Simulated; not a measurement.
# How long does CCSD(T) take for CH7GaMgSi?

CH7GaMgSi has 11 atoms, and is taken here as neutral and with spin multiplicity 1. A run at the CCSD(T)/def2-SVP level (117 basis functions) took 20 s, on 2 threads of an Arm Neoverse V1. Every run below took under a minute.

Neighbour distances include: Mg–Ga 2.90 Å, Si–C 1.86 Å, Mg–C 2.10 Å, Ga–H 1.87 Å. Single points, run with an electronic-structure code. Each run used 2 threads of an Arm Neoverse V1.
- PBE0 (def2-TZVPD, 232 functions; also forces): 13 s; energy −2456.20731 hartree, HOMO–LUMO gap 4.14 eV, dipole 2.09 D
- MP2 (def2-TZVPP, 251 functions; 16 frozen orbitals): 9.6 s; energy −2454.47573 hartree, correlation energy −0.73802 hartree
- CCSD(T) (def2-SVP, 117 functions; 16 frozen orbitals): 20 s; energy −2453.83487 hartree, correlation energy −0.56875 hartree

No ratio to PBE0/def2-TZVPD is drawn for MP2/def2-TZVPP or CCSD(T)/def2-SVP, since the runs differ in settings.

The CCSD(T)/def2-SVP run was launched with `dft run input.yaml --threads 2 --pin off --max-ram 4350MiB --events-out events.jsonl --progress --plain --runs-dir runs`.

Each time is the wall time of a single run on a shared host, where other jobs can slow it. The times of the program are those of a development build of December 2026. Unless noted, its times include a search for a lower state from other starts. Results belong to these settings; their convergence is not shown here.
